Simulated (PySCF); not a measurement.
[The picture that belongs here is missing.]

C4H6 (1-Butyne). The molecular electrostatic potential painted on the density surface at 0.004 e/bohr³, seen at a tilt and from behind; the colour scale runs from red (negative) to blue (positive).

Geometry: MMFF94s.

Method: PBE0/def2-SVP (PySCF).

```xyz
10

C     2.2853    0.0719    0.1702
C     1.1274   -0.2460    0.1735
C    -0.2883   -0.6392    0.1788
C    -1.1814    0.5083   -0.2614
H     3.3129    0.3543    0.1673
H    -0.5795   -0.9615    1.1847
H    -0.4380   -1.4939   -0.4901
H    -2.2312    0.1986   -0.2516
H    -0.9326    0.8364   -1.2766
H    -1.0747    1.3711    0.4053
```

> Where is the surface potential most negative and most positive?

The most negative region (about −1.1 V) lies over C1 and C2, the most positive (about +2.0 V) over H5.

> How polar is the molecule by this calculation?

Its dipole moment is 0.75 D.

Time and hardware: the PBE0-D3(BJ)/def2-SVP geometry optimisation behind this (10 atoms in its input) took 22 s on one thread (processor not recorded).
